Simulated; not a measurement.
# What HF and r²SCAN cost for C2H3In

C2H3In (SMILES C=[C-][InH+]) has 6 atoms, and is taken here as neutral and with spin multiplicity 1. A run at the r²SCAN-D4/def2-SVP level (69 basis functions) took 1.9 s, on 1 thread of an Arm Neoverse V1.

Neighbour distances: In–C 2.38 Å, C–C 1.30 Å, In–H 2.03 Å, C–H 1.08 Å. Single points, computed with an electronic-structure code. Each run used 1 thread of an Arm Neoverse V1.
- r²SCAN-D4 (def2-SVP, 69 functions; no search from other starts; core potential): 1.9 s; energy −267.94733 hartree
- HF (STO-3G, 40 functions): 0.44 s; energy −5759.16855 hartree

No ratio is drawn from the two times, since the runs differ in settings.

The r²SCAN-D4/def2-SVP run was launched with `dft run input.yaml --threads 1 --pin off --max-ram 2610MiB --events-out events.jsonl --progress --plain --runs-dir runs`.

Times are wall-clock times, each measured once on a shared host, where other jobs can slow it. The program was a development build of December 2026, and later builds may differ in speed. Unless noted, its times include a search for a lower state from other starts. Results belong to these settings; their convergence is not shown here.
